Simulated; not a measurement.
CHLiOZn at 2 levels of theory: results, times and hardware

CHLiOZn has 5 atoms, and is taken here as neutral and with spin multiplicity 1. A run at the r²SCAN-D4/def2-SVP level (73 basis functions) needed 3.9 s, on 1 thread of an Arm Neoverse N1.

Neighbour distances: Li–Zn 2.45 Å, C–O 1.29 Å, Li–O 1.72 Å, C–H 1.15 Å. Single points, run with an electronic-structure code. Hardware for each run: 1 thread of an Arm Neoverse N1.

Method     Basis                    Energy (hartree)  Wall time  Notes
r²SCAN-D4  def2-SVP (73 functions)  −1900.33207       3.9 s      no search from other starts
HF         STO-3G (34 functions)    −1876.35364       1.2 s

No ratio is drawn from the two times, since the runs differ in settings.

The r²SCAN-D4/def2-SVP run was launched with:
    dft run input.yaml --threads 1 --pin off --max-ram 2610MiB --events-out events.jsonl --progress --plain --runs-dir runs

Each time is the wall time of a single run on a host shared with other jobs, which makes it rough. The times of the program are those of a development build of December 2026. Unless noted, its times include a search for a lower state from other starts. The results hold for the settings shown, and need not be converged.
